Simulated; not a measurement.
How long does CCSD(T) take for Ge2H3F3?

Ge2H3F3 (SMILES [F][Ge]([F])([F])[GeH3]) has 8 atoms, and is taken here as neutral and with spin multiplicity 1. A run at the CCSD(T)/def2-TZVPP level (231 basis functions) took 4.4 min, on 4 threads of an Arm Neoverse V2. Every run below took under five minutes.

Neighbour distances: Ge–Ge 2.42 Å, Ge–F 1.72 Å, Ge–H 1.53 Å. Single points, computed with an electronic-structure code. Hardware for each run: 4 threads of an Arm Neoverse V2.

Method     Basis                       Energy (hartree)  Correlation energy (hartree)  HOMO–LUMO gap (eV)  Dipole (D)  Wall time  Notes
LDA        def2-TZVPP (231 functions)  −4447.37303       –                             6.27                –           1.1 s
revPBE-D4  def2-TZVPP (231 functions)  −4455.19345       –                             6.47                –           1.8 s
B97M-V     def2-TZVPP (231 functions)  −4454.72559       –                             7.18                –           8.0 s
r²SCAN-D4  def2-TZVPP (231 functions)  −4455.47242       –                             7.12                4.02        4.4 s      also forces
BHLYP-D4   def2-TZVPP (231 functions)  −4455.46735       –                             10.94               –           3.2 s
HSE06-D4   def2-TZVPP (231 functions)  −4454.79017       –                             7.99                –           3.4 s
PBE0-D4    def2-TZVPP (231 functions)  −4454.80137       –                             8.76                –           3.2 s
PBE-QIDH   def2-TZVPP (231 functions)  −4454.11221       –                             –                   –           6.0 s      21 frozen orbitals
MP2        def2-QZVPP (439 functions)  −4453.02454       −1.85563                      –                   –           21 s       21 frozen orbitals
RPA@PBE    def2-TZVPP (231 functions)  −4452.86740       −1.90204                      –                   –           4.7 s      21 frozen orbitals
CCSD(T)    def2-TZVPP (231 functions)  −4452.37183       −1.30279                      –                   –           4.4 min    21 frozen orbitals

On like hardware and at like settings, PBE-QIDH/def2-TZVPP took about 5.5 times as long as LDA/def2-TZVPP, RPA@PBE/def2-TZVPP about 4.3 times and CCSD(T)/def2-TZVPP about 240 times. No ratio to LDA/def2-TZVPP is drawn for r²SCAN-D4/def2-TZVPP or MP2/def2-QZVPP, since the runs differ in settings.

The CCSD(T)/def2-TZVPP run was launched with:
    dft run in.yaml --threads 4 --pin off --events-out ev --progress --plain --max-ram 10444MiB

Times are wall-clock times, each measured once on a host shared with other jobs, which makes it rough. The program was a development build of December 2026, and later builds may differ in speed. Unless noted, its times include a search for a lower state from other starts. The results hold for the settings shown, and need not be converged.
